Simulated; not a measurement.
# What PBE and HSE06 cost for Ba2SiTe4

The system is a crystal of composition Ba2SiTe4. A run at the HSE06 level (14 atoms, 2×2×2 k mesh) took 2.0 min, on one NVIDIA H100 GPU and 2 threads of an AMD EPYC 7R13 (Zen 3). Every run below took under five minutes.

Cell: 14 atoms, space group P2_1/m, edges of 7.609, 7.675 and 9.665 Å, angles of 90°, 108.5° and 90°, 38.23 Å³ per atom. Single points with forces, stress and bands on a path, run with an electronic-structure code. Settings: no spin polarisation. Each one ran with one NVIDIA H100 GPU and 2 threads of an AMD EPYC 7R13 (Zen 3).
- PBE (plane waves to 420 eV with PAW; 4×4×4 mesh): 19 s; gap 1.18 eV, pressure 0.4 GPa, largest force 0.177 eV/Å
- r²SCAN (plane waves to 500 eV with PAW; 4×4×4 mesh): 23 s; gap 1.51 eV, pressure 0.0 GPa, largest force 0.004 eV/Å
- HSE06 (plane waves to 420 eV with PAW; 2×2×2 mesh; also fields on a grid): 2.0 min; gap 1.86 eV, pressure −0.2 GPa, largest force 0.174 eV/Å
- PBE0 (plane waves to 420 eV with PAW; 2×2×2 mesh; also fields on a grid): 2.0 min; gap 2.53 eV, pressure −0.3 GPa, largest force 0.185 eV/Å

No ratio to PBE is drawn for r²SCAN, HSE06 or PBE0, since the runs differ in settings.

Starting cell: 14 atoms, space group P2_1/m, edges of 7.649, 7.675 and 9.670 Å, angles of 90°, 108.4° and 90°, 38.48 Å³ per atom. Relaxation of cell and atoms, computed with an electronic-structure code. Settings: plane waves to 500 eV with PAW; a 4×4×4 k mesh; no spin polarisation. r²SCAN took 45 s on one NVIDIA H100 GPU and 2 threads of an AMD EPYC 7R13 (Zen 3). Result: relaxed volume 38.23 Å³/atom, gap 1.51 eV.

Times are wall-clock times, each measured once on a shared host, where other jobs can slow it. Other jobs may have used the GPU too. The times of the program are those of a development build of December 2026. Gaps are read on the k mesh, which can miss the band edges. The results hold for the settings shown, and need not be converged.
